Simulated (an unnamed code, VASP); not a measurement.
# CrC2: results and run times by method

The system is a crystal of composition CrC2. A relaxation of cell and atoms at the r²SCAN level (3 atoms, 6×6×6 k mesh) needed 1.7 min in the unnamed code, on 1 thread of an Intel Xeon Platinum 8259CL (Cascade Lake).

Starting cell: 3 atoms, space group P6/mmm, edges of 2.880, 2.880 and 2.952 Å, angles of 90°, 90° and 120°, 7.07 Å³ per atom. Relaxation of cell and atoms, computed with the unnamed code. Further output: populations. Settings: plane waves to 500 eV with PAW; a 6×6×6 k mesh; spin-polarised. r²SCAN took 1.7 min on 1 thread of an Intel Xeon Platinum 8259CL (Cascade Lake). Result: relaxed volume 8.05 Å³/atom, no gap, net moment 2.34 μB.

Starting cell: 3 atoms, space group P6/mmm, edges of 2.858, 2.858 and 5.622 Å, angles of 90°, 90° and 120°, 13.25 Å³ per atom. Relaxation of cell and atoms, run with VASP 6.6.1. Further output: populations. Settings: plane waves to 600 eV with PAW (C, Cr_pv); an 8×8×4 k mesh; spin-polarised; PBE. Result: relaxed volume 11.33 Å³/atom, no gap.

The r²SCAN run was launched with `dft run input.yaml --threads 1 --pin off --max-ram 2560MiB --backend cpu --events-out ev --progress --plain --runs-dir out`.

Times are wall-clock times, each measured once on a shared host, where other jobs can slow it. The times of the unnamed code are those of a development build of December 2026. With spin, its times can include a search for a lower state. Some runs may not have reached the lowest state. Results belong to these settings; their convergence is not shown here.
